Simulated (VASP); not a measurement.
# What PBE and r²SCAN cost for BeTe6

The system is a crystal of composition BeTe6. A run at the r²SCAN level (7 atoms, 8×8×4 k mesh) took 15 min in VASP, with 1 MPI rank on an Intel Xeon.

Cell: 7 atoms, space group P-4m2, edges of 4.434, 4.434 and 11.158 Å, angles of 90°, 31.35 Å³ per atom. Single points with forces and stress, run with VASP 6.6.1. Settings: no spin polarisation.

| Method | Basis | k mesh | Gap (eV) | Pressure (GPa) | Largest force (eV/Å) | Wall time | Hardware |
| --- | --- | --- | --- | --- | --- | --- | --- |
| PBE | PAW (Be, Te), 600 eV | 6×6×2 | none | 0.1 | 0.087 | 1.8 min | 1 MPI rank, AMD EPYC (Zen 5) |
| r²SCAN | PAW (Be, Te), 660 eV | 8×8×4 | none | −0.4 | 0.157 | 15 min | 1 MPI rank, Intel Xeon |

No cost ratio is given, since the runs differ in hardware and settings. The time of r²SCAN includes a first step with PBE, which took 4.7 min.

Each step of the r²SCAN run was launched with `mpirun -np 1 vasp_std > vasp.out`.

Each time is the wall time of a single run on a shared host, where other jobs can slow it. Results belong to these settings; their convergence is not shown here.
